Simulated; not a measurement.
# The cost of calculations on K2CuSbCl6

The system is a crystal of composition K2CuSbCl6. A run at the r²SCAN level (10 atoms, 4×4×4 k mesh) needed 27 s, on 2 threads of an Intel Xeon 6975P-C (Granite Rapids). Every run below took under a minute.

Cell: 10 atoms, space group Fm-3m, edges of 7.321 Å, angles of 60°, 27.75 Å³ per atom. Single points with forces, stress, Bader charges and fields on a grid, run with an electronic-structure code. Settings: plane waves to 500 eV with PAW; a 4×4×4 k mesh; no spin polarisation. Hardware for each run: 2 threads of an Intel Xeon 6975P-C (Granite Rapids).

| Method | Gap (eV) | Pressure (GPa) | Largest force (eV/Å) | Wall time |
| --- | --- | --- | --- | --- |
| LDA | 0.59 | −3.5 | 0.127 | 26 s |
| r²SCAN | 0.86 | −1.1 | 0.000 | 27 s |

No ratio is drawn from the two times, since the runs differ in settings. From LDA to r²SCAN the gap goes from 0.59 to 0.86 eV.

The r²SCAN run was launched with `dft run input.yaml --threads 2 --pin off --max-ram 4096MiB --backend cpu --events-out ev --progress --plain --runs-dir out`.

Each time is the wall time of a single run on a shared host, where other jobs can slow it. The times of the program are those of a development build of December 2026. Gaps are read on the k mesh, which can miss the band edges. Results belong to these settings; their convergence is not shown here.
